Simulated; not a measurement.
# The cost of calculations on CH3BSSi

CH3BSSi has 7 atoms, and is taken here as neutral and with spin multiplicity 1. A run at the CCSD(T)/def2-TZVPP level (188 basis functions) took 22 s, on 2 threads of an Intel Xeon 6975P-C (Granite Rapids).

Neighbour distances include: C–S 1.69 Å, B–S 1.62 Å, Si–C 1.72 Å, Si–H 1.48 to 1.49 Å. Single points, run with an electronic-structure code. Settings: def2-TZVPP (188 functions). Hardware for each run: 2 threads of an Intel Xeon 6975P-C (Granite Rapids).
- PBE-D4: 1.4 s; energy −751.90445 hartree
- r²SCAN-D4: 2.2 s; energy −752.21252 hartree
- B3LYP-D4: 1.6 s; energy −752.35600 hartree
- PBE0-D4: 2.0 s; energy −751.95634 hartree, HOMO–LUMO gap 3.52 eV
- ωB97M-V: 5.0 s; energy −752.21716 hartree
- CCSD(T) (12 frozen orbitals): 22 s; energy −751.22081 hartree, correlation energy −0.63260 hartree

On like hardware and at like settings, r²SCAN-D4 took about 1.6 times as long as PBE-D4, ωB97M-V about 3.7 times and CCSD(T) about 16 times.

The CCSD(T) run was launched with `dft run in.yaml --threads 2 --pin off --events-out ev --progress --plain --max-ram 4352MiB`.

Each time is the wall time of a single run on a shared host, where other jobs can slow it. The times of the program are those of a development build of December 2026. Unless noted, its times include a search for a lower state from other starts. The results hold for the settings shown, and need not be converged.
